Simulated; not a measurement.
# Si4Te4: results and run times by method

Si4Te4 has 8 atoms, and is taken here with a charge of +1 and with spin multiplicity 2. A run at the PBE0-D4/def2-SVP level (176 basis functions) took 28 s, on 4 threads of an Arm Neoverse V2.

Neighbour distances: Si–Te 2.48 to 2.94 Å, Si–Si 2.42 Å. Single points, computed with an electronic-structure code. Settings: def2-SVP (176 functions); unrestricted; no search from other starts; core potential. Each one ran with 4 threads of an Arm Neoverse V2.

| Method | Energy (hartree) | Wall time | Notes |
| --- | --- | --- | --- |
| BLYP-D4 | −2229.42589 | 11 s | started from an earlier run |
| PBE-D4 | −2229.02127 | 11 s | started from an earlier run |
| PBE0-D4 | −2229.16358 | 28 s |  |

No ratio to PBE-D4 is drawn for PBE0-D4, since the runs differ in settings.

The PBE0-D4 run was launched with `dft run in.yaml --threads 4 --pin off --events-out ev --progress --plain --max-ram 4787MiB`.

Each time is the wall time of a single run on a host shared with other jobs, which makes it rough. The program was a development build of December 2026, and later builds may differ in speed. The results hold for the settings shown, and need not be converged.
